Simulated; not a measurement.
# The cost of calculations on LuIr3B2

The system is a crystal of composition LuIr3B2. A relaxation of cell and atoms at the r²SCAN level (6 atoms, 12×12×12 k mesh) needed 5.0 min, on 1 thread of an Intel Xeon Platinum 8375C (Ice Lake). Every run below took under ten minutes.

Starting cell: 6 atoms, space group P6/mmm, edges of 5.422, 5.422 and 3.158 Å, angles of 90°, 90° and 120°, 13.40 Å³ per atom. Relaxations of cell and atoms, run with an electronic-structure code. Settings: no spin polarisation.
- PBE (plane waves to 420 eV with PAW; 9×9×12 mesh): 3.3 min on 1 thread of an Arm Neoverse N1; relaxed volume 13.39 Å³/atom, no gap
- r²SCAN (plane waves to 500 eV with PAW; 12×12×12 mesh): 5.0 min on 1 thread of an Intel Xeon Platinum 8375C (Ice Lake); relaxed volume 13.17 Å³/atom, no gap

No cost ratio is given, since the runs differ in hardware and settings.

The r²SCAN run was launched with `dft run input.yaml --threads 1 --pin off --max-ram 2560MiB --backend cpu --events-out ev --progress --plain --runs-dir out`.

Times are wall-clock times, each measured once on a host shared with other jobs, which makes it rough. The times of the program are those of a development build of December 2026. Results belong to these settings; their convergence is not shown here.
